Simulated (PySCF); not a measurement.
# The cost of calculations on CH5F2P

CH5F2P (SMILES CF.FP) has 9 atoms, and is taken here as neutral and with spin multiplicity 1. An NMR calculation at the PBE0/pcSseg-2 level (221 basis functions) needed 39 s in PySCF, on 1 thread of an Intel Xeon Platinum 8259CL (Cascade Lake). Every run below took under a minute.

Neighbour distances: P–F 1.65 Å, C–F 1.39 Å, P–H 1.43 Å, C–H 1.10 Å. No bond of normal length joins PH2F and CH3F, which come within 2.71 Å. TDDFT calculation with polarisability, run with PySCF 2.14.0 (with in-house routines). Settings: def2-SVPD (130 functions); density fitting. CAM-B3LYP (6 singlets and 2 triplets) took 15 s on 1 thread of an Intel Xeon Platinum 8259CL (Cascade Lake). Result: lowest singlet excitation 5.90 eV, HOMO–LUMO gap 9.78 eV.

The geometry is the same as above. NMR calculation with field gradients, computed with PySCF 2.14.0 (with in-house routines). Settings: pcSseg-2 (221 functions); density fitting. PBE0 took 39 s on 1 thread of an Intel Xeon Platinum 8259CL (Cascade Lake). Result: mean C shielding 106.9 ppm, mean H shielding 25.93 ppm, HOMO–LUMO gap 7.30 eV.

Each time is the wall time of a single run on a shared host, where other jobs can slow it. The results hold for the settings shown, and need not be converged.
